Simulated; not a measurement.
# C4H4ClF2N at 3 levels of theory: results, times and hardware

C4H4ClF2N (SMILES CC(Cl)C(F)(F)C#N) has 12 atoms, and is taken here as neutral and with spin multiplicity 1. A run at the CCSD(T)/def2-SVP level (136 basis functions) needed 28 s, on 4 threads of an Arm Neoverse V2. Every run below took under a minute.

Neighbour distances include: C–Cl 1.80 Å, C–F 1.35 to 1.36 Å, C–N 1.16 Å, C–C 1.49 to 1.53 Å. Single points, run with an electronic-structure code. Each run used 4 threads of an Arm Neoverse V2.

| Method | Basis | Energy (hartree) | Correlation energy (hartree) | Wall time | Notes |
| --- | --- | --- | --- | --- | --- |
| MP2 | def2-TZVPP (315 functions) | −868.30767 | −1.52351 | 8.7 s | 12 frozen orbitals |
| CCSD(T) | def2-SVP (136 functions) | −867.41663 | −1.27746 | 28 s | 12 frozen orbitals |

No ratio is drawn from the two times, since the runs differ in settings.

Another geometry was used too. Neighbour distances include: C–Cl 1.79 Å, C–F 1.36 Å, C–N 1.14 Å, C–C 1.47 to 1.54 Å. Single point, run with an electronic-structure code. Settings: def2-SVP (136 functions); no search from other starts. r²SCAN-D4 took 1.9 s on 4 threads of an Arm Neoverse V2. Result: energy −868.75452 hartree.

The CCSD(T)/def2-SVP run was launched with `dft run input.yaml --threads 4 --pin off --max-ram 7830MiB --events-out events.jsonl --progress --plain --runs-dir runs`.

Each time is the wall time of a single run on a host shared with other jobs, which makes it rough. The program was a development build of December 2026, and later builds may differ in speed. Unless noted, its times include a search for a lower state from other starts. Results belong to these settings; their convergence is not shown here.
